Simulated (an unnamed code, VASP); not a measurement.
# Timings for Tl2Se2: PBE, HSE06 and more

The system is a slab of composition Tl2Se2. A run at the HSE06 level (4 atoms, 6×6×1 k mesh) took 1.7 min in the unnamed code, on one NVIDIA H100 GPU and 2 threads of an AMD EPYC 7R13 (Zen 3).

Cell: 4 atoms, edges of 4.159, 4.159 and 33.911 Å, angles of 90°, 90° and 120°. Single points with forces, stress and bands on a path, run with the unnamed code. Settings: no spin polarisation.

| Method | Basis | k mesh | Gap (eV) | Largest force (eV/Å) | Wall time | Hardware | Notes |
| --- | --- | --- | --- | --- | --- | --- | --- |
| PBE | PAW, 420 eV | 12×12×1 | 0.67 | 0.205 | 21 s | 2 threads, AMD EPYC 7R13 (Zen 3) |  |
| r²SCAN | PAW, 500 eV | 12×12×1 | 0.88 | 0.001 | 60 s | 2 threads, AMD EPYC 7R13 (Zen 3) |  |
| HSE06 | PAW, 420 eV | 6×6×1 | 1.21 | 0.138 | 1.7 min | 1 × NVIDIA H100 + 2 threads, AMD EPYC 7R13 (Zen 3) |  |
| PBE0 | PAW, 420 eV | 6×6×1 | 1.81 | 0.157 | 75 s | 1 × NVIDIA H100 + 2 threads, AMD EPYC 7R13 (Zen 3) | also fields on a grid |

No ratio to PBE is drawn for r²SCAN, HSE06 or PBE0, since the runs differ in hardware or settings.

Another structure of this composition, at the start: 4 atoms, edges of 4.243, 4.243 and 33.911 Å, angles of 90°, 90° and 120°. Relaxations of the atoms and part of the cell, run with the unnamed code. Settings: a 6×6×1 k mesh; no spin polarisation. Hardware for each run: one NVIDIA H100 GPU and 2 threads of an AMD EPYC 7R13 (Zen 3).

| Method | Basis | Gap (eV) | Wall time | Notes |
| --- | --- | --- | --- | --- |
| PBEsol | PAW, 420 eV | 0.75 | 50 s | also fields on a grid |
| r²SCAN | PAW, 500 eV | 0.90 | 16 s |  |

No ratio is drawn from the two times, since the runs differ in settings.

Cell: 4 atoms, edges of 4.159, 4.159 and 33.911 Å, angles of 90°, 90° and 120°. Single points with forces and stress, computed with VASP 6.6.1. Settings: no spin polarisation.

| Method | Basis | k mesh | Gap (eV) | Largest force (eV/Å) | Hardware | Notes |
| --- | --- | --- | --- | --- | --- | --- |
| PBE | PAW (Se, Tl_d), 400 eV | 12×12×1 | 0.66 | 0.214 | 1 MPI rank, AMD EPYC (Zen 5) | also fields on a grid |
| r²SCAN | PAW (Se, Tl_d), 440 eV | 6×6×1 | 0.89 | 0.008 | 1 MPI rank, AMD EPYC (Zen 5) |  |
| PBE0 | PAW (Se, Tl_d), 400 eV | 6×6×1 | 1.81 | 0.156 | 4 MPI ranks, Intel Xeon Platinum 8488C (Sapphire Rapids) |  |

The starting cell is the same as just above. Relaxation of the atoms and part of the cell, computed with the unnamed code. Settings: plane waves to 420 eV with PAW; a 6×6×1 k mesh; no spin polarisation. HSE06 took 5.6 min on one NVIDIA H100 GPU and 2 threads of an AMD EPYC 7R13 (Zen 3). Result: gap 1.17 eV.

Each step of the PBE0 (VASP) run was launched with `mpirun -np 4 vasp_std > vasp.out`.

Each time is the wall time of a single run on a host shared with other jobs, which makes it rough. Other jobs may have used the GPU too. The times of the unnamed code are those of a development build of December 2026. Gaps lie between the cell's highest filled and lowest empty level on the k mesh. The results hold for the settings shown, and need not be converged.
